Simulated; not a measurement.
# C3H11BGeO at 2 levels of theory: results, times and hardware

C3H11BGeO (SMILES B[O][Ge]([CH3])([CH3])[CH3]) has 17 atoms, and is taken here as neutral and with spin multiplicity 3, which need not be its ground state. A run at the PBE0/def2-SVPD level (229 basis functions) took 14 s, on 4 threads of an Arm Neoverse V1. Every run below took under a minute.

Neighbour distances include: Ge–O 1.83 Å, Ge–C 1.95 to 1.96 Å, B–O 1.34 Å, C–H 1.10 Å. Single point, run with an electronic-structure code. Settings: def2-SVPD (229 functions); unrestricted. PBE0 took 14 s on 4 threads of an Arm Neoverse V1. Result: energy −2296.96507 hartree.

Another geometry was used too. Neighbour distances include: Ge–O 1.79 Å, Ge–C 1.99 to 2.00 Å, B–O 1.32 Å, C–H 1.09 Å. Single point, run with an electronic-structure code. Settings: def2-SVP (157 functions); unrestricted; no search from other starts. r²SCAN-D4 took 5.4 s on 4 threads of an Arm Neoverse V1. Result: energy −2297.34251 hartree.

The PBE0/def2-SVPD run was launched with `dft run input.yaml --threads 4 --pin off --max-ram 7830MiB --events-out events.jsonl --progress --plain --runs-dir runs`.

Each time is the wall time of a single run on a shared host, where other jobs can slow it. The times of the program are those of a development build of December 2026. Unless noted, its times include a search for a lower state from other starts. Results belong to these settings; their convergence is not shown here.
